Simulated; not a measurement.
# What r²SCAN and CCSD(T) cost for C5H6O2Se

C5H6O2Se (SMILES C[Se]C1=COC(=O)C1) has 14 atoms, and is taken here as neutral and with spin multiplicity 1. A run at the CCSD(T)/def2-SVP level (160 basis functions) finished in 49 s, on 4 threads of an Intel Xeon Platinum 8259CL (Cascade Lake). Every run below took under a minute.

Neighbour distances: C–Se 1.90 to 1.97 Å, C–O 1.20 to 1.40 Å, C–C 1.35 to 1.53 Å, C–H 1.10 to 1.11 Å. Single points, run with an electronic-structure code. Hardware for each run: 4 threads of an Intel Xeon Platinum 8259CL (Cascade Lake).

| Method | Basis | Energy (hartree) | Correlation energy (hartree) | Wall time | Notes |
| --- | --- | --- | --- | --- | --- |
| MP2 | def2-TZVPP (349 functions) | −2744.05152 | −1.53774 | 14 s | 16 frozen orbitals |
| CCSD(T) | def2-SVP (160 functions) | −2743.16511 | −1.34809 | 49 s | 16 frozen orbitals |

No cost ratio is given, since the runs differ in settings.

Another geometry was used too. Neighbour distances: C–Se 1.89 to 1.96 Å, C–O 1.19 to 1.38 Å, C–C 1.34 to 1.52 Å, C–H 1.07 to 1.09 Å. Single point, run with an electronic-structure code. Settings: def2-SVP (160 functions); no search from other starts. r²SCAN-D4 took 2.0 s on 4 threads of an Intel Xeon Platinum 8259CL (Cascade Lake). Result: energy −2745.38588 hartree.

The CCSD(T)/def2-SVP run was launched with `dft run input.yaml --threads 4 --pin off --max-ram 7830MiB --events-out events.jsonl --progress --plain --runs-dir runs`.

Each time is the wall time of a single run on a host shared with other jobs, which makes it rough. The program was a development build of December 2026, and later builds may differ in speed. Unless noted, its times include a search for a lower state from other starts. Results belong to these settings; their convergence is not shown here.
